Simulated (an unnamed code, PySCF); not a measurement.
# The cost of calculations on C4H4B2F2S

C4H4B2F2S (SMILES Bc1csc(B(F)F)c1) has 13 atoms, and is taken here as neutral and with spin multiplicity 1. A run at the CCSD(T)/def2-SVP level (150 basis functions) needed 47 s in the unnamed code, on 4 threads of an Arm Neoverse V1.

Neighbour distances include: C–S 1.71 to 1.75 Å, B–F 1.32 to 1.33 Å, C–C 1.38 to 1.44 Å, B–C 1.53 to 1.54 Å. Single points, computed with the unnamed code. Hardware for each run: 4 threads of an Arm Neoverse V1.

| Method | Basis | Energy (hartree) | Correlation energy (hartree) | Wall time | Notes |
| --- | --- | --- | --- | --- | --- |
| MP2 | def2-TZVPP (346 functions) | −801.35560 | −1.47898 | 13 s | 13 frozen orbitals |
| CCSD(T) | def2-SVP (150 functions) | −800.52094 | −1.25898 | 47 s | 13 frozen orbitals |

No cost ratio is given, since the runs differ in settings.

Another geometry was used too. Neighbour distances include: C–S 1.70 to 1.75 Å, B–F 1.32 Å, C–C 1.37 to 1.42 Å, B–C 1.53 to 1.54 Å. NMR calculation with field gradients and fields on a grid, computed with PySCF 2.14.0 (with in-house routines). Settings: pcSseg-1 (180 functions); density fitting; PBE0. Result: mean C shielding 31.3 ppm, mean H shielding 23.78 ppm, HOMO–LUMO gap 5.60 eV.

Neighbour distances include: C–S 1.70 to 1.75 Å, B–F 1.32 Å, C–C 1.37 to 1.42 Å, B–C 1.53 to 1.54 Å. Single point, run with the unnamed code. Settings: def2-SVP (150 functions); no search from other starts. r²SCAN-D4 took 2.2 s on 4 threads of an Arm Neoverse V1. Result: energy −801.86557 hartree.

The CCSD(T)/def2-SVP run was launched with `dft run input.yaml --threads 4 --pin off --max-ram 7830MiB --events-out events.jsonl --progress --plain --runs-dir runs`.

Times are wall-clock times, each measured once on a host shared with other jobs, which makes it rough. The times of the unnamed code are those of a development build of December 2026. Unless noted, its times include a search for a lower state from other starts. Results belong to these settings; their convergence is not shown here.
